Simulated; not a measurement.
What PBE and r²SCAN cost for KCaF3

The system is a crystal of composition KCaF3. A run at the r²SCAN level (20 atoms, 4×3×4 k mesh) finished in 89 s, on 1 thread of an Arm Neoverse V2. Every run below took under five minutes.

Cell: 20 atoms, space group Pnma, edges of 6.221, 8.716 and 6.128 Å, angles of 90°, 16.61 Å³ per atom. Single points with forces, stress, populations and field gradients, computed with an electronic-structure code. Settings: a 4×3×4 k mesh; no spin polarisation. Each run used 1 thread of an Arm Neoverse V2.

Method  Basis        Gap (eV)  Pressure (GPa)  Largest force (eV/Å)  Wall time  Notes
PBE     PAW, 420 eV  6.88      2.1             0.024                 47 s       also fields on a grid
r²SCAN  PAW, 500 eV  7.63      −0.2            0.021                 89 s

No ratio is drawn from the two times, since the runs differ in settings.

The r²SCAN run was launched with:
    dft run input.yaml --threads 1 --pin off --max-ram 2560MiB --backend cpu --events-out ev --progress --plain --runs-dir out

Each time is the wall time of a single run on a shared host, where other jobs can slow it. The program was a development build of December 2026, and later builds may differ in speed. Gaps are read on the k mesh, which can miss the band edges. The results hold for the settings shown, and need not be converged.
